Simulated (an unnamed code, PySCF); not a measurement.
# The cost of calculations on C2H8O3Si3

C2H8O3Si3 (SMILES C=C[SiH]1O[SiH2]O[SiH2]O1) has 16 atoms, and is taken here as neutral and with spin multiplicity 1. A run at the CCSD(T)/def2-SVP level (164 basis functions) took 75 s in the unnamed code, on 2 threads of an Intel Xeon at 2.7 GHz.

Neighbour distances include: Si–O 1.62 to 1.63 Å, Si–C 1.88 Å, C–C 1.32 Å, Si–H 1.45 to 1.46 Å. NMR calculations, computed with PySCF 2.14.0 (with in-house routines). Settings: density fitting. Each run used 1 thread of an Arm Neoverse V1.

| Method | Basis | Mean C shielding (ppm) | Mean H shielding (ppm) | HOMO–LUMO gap (eV) | Notes |
| --- | --- | --- | --- | --- | --- |
| BLYP | 6-311G** (216 functions) | 43.4 | 26.26 | 5.36 | continuum solvent, benzene; also field gradients |
| revPBE | def2-SVPD (245 functions) | 62.2 | 25.91 | 5.21 |  |
| PBE0 | pcSseg-1 (197 functions) | 44.0 | 26.02 | 7.64 | also field gradients |

No ratio to BLYP/6-311G** is drawn for PBE0/pcSseg-1, since the runs differ in settings.

Another geometry was used too. Neighbour distances include: Si–O 1.66 to 1.67 Å, Si–C 1.85 Å, C–C 1.34 Å, Si–H 1.48 to 1.49 Å. Single points, computed with the unnamed code. Each run used 2 threads of an Intel Xeon at 2.7 GHz.

| Method | Basis | Energy (hartree) | Correlation energy (hartree) | Wall time | Notes |
| --- | --- | --- | --- | --- | --- |
| MP2 | def2-TZVPP (393 functions) | −1173.62021 | −1.36438 | 28 s | 20 frozen orbitals |
| CCSD(T) | def2-SVP (164 functions) | −1172.72612 | −1.17736 | 75 s | 20 frozen orbitals |

No cost ratio is given, since the runs differ in settings.

Neighbour distances include: Si–O 1.62 to 1.63 Å, Si–C 1.88 Å, C–C 1.32 Å, Si–H 1.45 to 1.46 Å. Single point, run with the unnamed code. Settings: def2-SVP (164 functions); no search from other starts. r²SCAN-D4 took 4.5 s on 2 threads of an Intel Xeon at 2.7 GHz. Result: energy −1174.67048 hartree.

The CCSD(T)/def2-SVP run was launched with `dft run input.yaml --threads 2 --pin off --max-ram 5220MiB --events-out events.jsonl --progress --plain --runs-dir runs`.

Times are wall-clock times, each measured once on a host shared with other jobs, which makes it rough. The times of the unnamed code are those of a development build of December 2026. Unless noted, its times include a search for a lower state from other starts. The results hold for the settings shown, and need not be converged.
